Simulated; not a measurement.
The cost of calculations on C3H4AlF

C3H4AlF has 9 atoms, and is taken here with a charge of −1 and with spin multiplicity 2. A run at the PBE-QIDH/def2-TZVP level (185 basis functions) took 15 s, on 2 threads of an Arm Neoverse V1. Every run below took under a minute.

Neighbour distances include: Al–C 1.92 to 2.34 Å, C–F 1.34 Å, C–C 1.35 to 1.52 Å, Al–H 1.59 Å. Single point, run with an electronic-structure code. Settings: def2-TZVP (185 functions); unrestricted. PBE-QIDH (9 frozen orbitals) took 15 s on 2 threads of an Arm Neoverse V1. Result: energy −458.54754 hartree.

Another geometry was used too. Neighbour distances include: Al–C 1.99 to 2.14 Å, C–F 1.43 Å, C–C 1.59 to 1.84 Å, Al–H 1.29 Å. The geometry need not be a minimum. Single point with forces, computed with an electronic-structure code. Settings: x2c-TZVPPall (222 functions); unrestricted. BLYP-D3(BJ) took 33 s on 2 threads of an Arm Neoverse V1. Result: energy −459.19657 hartree.

The PBE-QIDH/def2-TZVP run was launched with:
    dft run in.yaml --threads 2 --pin off --events-out ev --progress --plain --max-ram 4352MiB

Each time is the wall time of a single run on a host shared with other jobs, which makes it rough. The times of the program are those of a development build of December 2026. Unless noted, its times include a search for a lower state from other starts. Results belong to these settings; their convergence is not shown here.
